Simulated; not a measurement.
# The cost of calculations on PtSi3

PtSi3 has 4 atoms, and is taken here as neutral and with spin multiplicity 3, which need not be its ground state. A run at the PBE0-D4/def2-TZVP level (151 basis functions) finished in 7.5 s, on 4 threads of an Arm Neoverse N1.

Neighbour distances: Pt–Si 2.32 to 2.55 Å, Si–Si 2.33 Å. Single points, run with an electronic-structure code. Settings: def2-TZVP (151 functions); unrestricted; no search from other starts; core potential. Each one ran with 4 threads of an Arm Neoverse N1.

| Method | Energy (hartree) | Wall time | Notes |
| --- | --- | --- | --- |
| PBE-D4 | −987.45423 | 4.3 s | started from an earlier run |
| r²SCAN-D4 | −987.79775 | 13 s | started from an earlier run |
| PBE0-D4 | −987.44817 | 7.5 s |  |

No ratio to PBE-D4 is drawn for r²SCAN-D4 or PBE0-D4, because of different settings or a start from an earlier run.

The PBE0-D4 run was launched with `dft run in.yaml --threads 4 --pin off --events-out ev --progress --plain --max-ram 3916MiB`.

Each time is the wall time of a single run on a host shared with other jobs, which makes it rough. The times of the program are those of a development build of December 2026. Results belong to these settings; their convergence is not shown here.
